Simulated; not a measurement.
# How long does B3LYP take for ZrH4O2F2?

ZrH4O2F2 has 9 atoms, and is taken here as neutral and with spin multiplicity 1. A geometry optimisation at the B3LYP-D4/def2-SVP level (107 basis functions) needed 54 s, on 2 threads of an Arm Neoverse V1. Every run below took under a minute.

Neighbour distances at the start: Zr–F 1.91 Å, Zr–O 1.91 Å, Zr–H 1.86 Å, O–H 0.96 to 0.99 Å. No bond of normal length joins ZrH2OF2 and H2O, which come within 1.86 Å. Geometry optimisation, computed with an electronic-structure code. Settings: def2-SVP (107 functions); core potential. B3LYP-D4 took 54 s on 2 threads of an Arm Neoverse V1. Result: energy −399.58887 hartree, dipole 4.67 D.

Neighbour distances at the start: Zr–F 1.91 Å, Zr–O 1.92 Å, Zr–H 1.86 Å, O–H 0.97 to 1.00 Å. No bond of normal length joins ZrH2OF2 and H2O, which come within 1.86 Å. Geometry optimisation, run with an electronic-structure code. Settings: def2-SVP (107 functions); core potential. PBE-D4 took 38 s on 2 threads of an Arm Neoverse V2. Result: energy −399.22987 hartree, dipole 4.12 D.

The B3LYP-D4 run was launched with `dft run input.yaml --threads 2 --pin off --max-ram 3072MiB --backend cpu --events-out ev --progress --plain --runs-dir out`.

Times are wall-clock times, each measured once on a shared host, where other jobs can slow it. The program was a development build of December 2026, and later builds may differ in speed. Unless noted, its times include a search for a lower state from other starts. The results hold for the settings shown, and need not be converged.
